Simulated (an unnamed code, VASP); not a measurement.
# What PBE and G₀W₀@PBE cost for MgSnN2

The system is a crystal of composition MgSnN2. A run at the G₀W₀@PBE level (4 atoms, 4×4×4 k mesh) took 5.6 min in the unnamed code, on 2 threads of an Intel Xeon 6975P-C (Granite Rapids).

Cell: 4 atoms, space group P-4m2, edges of 3.379, 3.379 and 4.862 Å, angles of 90°, 13.88 Å³ per atom. Single points, run with the unnamed code. Settings: no spin polarisation. Each run used 2 threads of an Intel Xeon 6975P-C (Granite Rapids).

| Method | Basis | k mesh | Gap (eV) | Pressure (GPa) | Largest force (eV/Å) | Wall time | Notes |
| --- | --- | --- | --- | --- | --- | --- | --- |
| PBE | PAW, 420 eV | 8×8×6 | 0.89 | 3.9 | 0.208 | 4.4 s | also forces, stress and bands on a path |
| r²SCAN | PAW, 500 eV | 8×8×6 | 1.28 | 0.0 | 0.001 | 5.7 s | also forces, stress and bands on a path |
| HSE06 | PAW, 420 eV | 6×6×4 | 1.99 | −1.2 | 0.197 | 59 s | also forces, stress and bands on a path |
| PBE0 | PAW, 420 eV | 6×6×4 | 2.65 | −1.3 | 0.208 | 63 s | also forces, stress and bands on a path |
| G₀W₀@PBE | PAW, 420 eV | 4×4×4 | 1.62 | – | – | 5.6 min | 411 empty bands; screening to 220 eV; contour deformation |

No ratio to PBE is drawn for the higher levels, since the runs differ in settings. The 1.62 eV of G₀W₀@PBE is a quasiparticle gap; its starting point has 0.88 eV.

The starting cell is the same as above. Relaxation of cell and atoms, run with VASP 6.6.1. Settings: plane waves to 600 eV with PAW (Mg, N, Sn_d); a 4×4×4 k mesh; no spin polarisation. HSE06 result: relaxed volume 13.78 Å³/atom, gap 2.05 eV.

Starting cell: 4 atoms, space group P-4m2, edges of 3.409, 3.409 and 4.913 Å, angles of 90°, 14.27 Å³ per atom. Relaxations of cell and atoms, run with the unnamed code. Settings: a 6×6×6 k mesh; no spin polarisation. Each run used 2 threads of an Intel Xeon 6975P-C (Granite Rapids).

| Method | Basis | Relaxed volume (Å³/atom) | Gap (eV) | Wall time | Notes |
| --- | --- | --- | --- | --- | --- |
| LDA | PAW, 420 eV | 13.50 | 0.97 | 13 s |  |
| r²SCAN | PAW, 500 eV | 13.88 | 1.28 | 16 s | also fields on a grid |

No ratio is drawn from the two times, since the runs differ in settings.

The G₀W₀@PBE run was launched with `dft run input.yaml --threads 2 --pin off --max-ram 2211MiB --backend cpu --events-out ev --progress --plain --runs-dir out`.

Each time is the wall time of a single run on a shared host, where other jobs can slow it. The unnamed code was a development build of December 2026, and later builds may differ in speed. Gaps are read on the k mesh, which can miss the band edges. Results belong to these settings; their convergence is not shown here.
